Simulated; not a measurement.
How long does CCSD(T) take for C4H7NOSe?

C4H7NOSe (SMILES NC(=O)C=CC[SeH]) has 14 atoms, and is taken here as neutral and with spin multiplicity 1. A run at the CCSD(T)/def2-SVP level (151 basis functions) took 51 s, on 4 threads of an Arm Neoverse V2.

Neighbour distances include: C–Se 2.00 Å, C–O 1.22 Å, C–N 1.37 Å, C–C 1.34 to 1.50 Å. Single points, run with an electronic-structure code. Each run used 4 threads of an Arm Neoverse V2.

Method   Basis                       Energy (hartree)  Correlation energy (hartree)  Wall time  Notes
MP2      def2-TZVPP (332 functions)  −2686.17265       −1.35758                      11 s       15 frozen orbitals
CCSD(T)  def2-SVP (151 functions)    −2685.39177       −1.20202                      51 s       15 frozen orbitals

No ratio is drawn from the two times, since the runs differ in settings.

Another geometry was used too. Neighbour distances include: C–Se 2.00 Å, C–O 1.21 Å, C–N 1.36 Å, C–C 1.33 to 1.48 Å. Single point, computed with an electronic-structure code. Settings: def2-SVP (151 functions); no search from other starts. r²SCAN-D4 took 2.1 s on 4 threads of an Arm Neoverse V2. Result: energy −2687.49246 hartree.

The CCSD(T)/def2-SVP run was launched with:
    dft run input.yaml --threads 4 --pin off --max-ram 7830MiB --events-out events.jsonl --progress --plain --runs-dir runs

Times are wall-clock times, each measured once on a host shared with other jobs, which makes it rough. The program was a development build of December 2026, and later builds may differ in speed. Unless noted, its times include a search for a lower state from other starts. The results hold for the settings shown, and need not be converged.
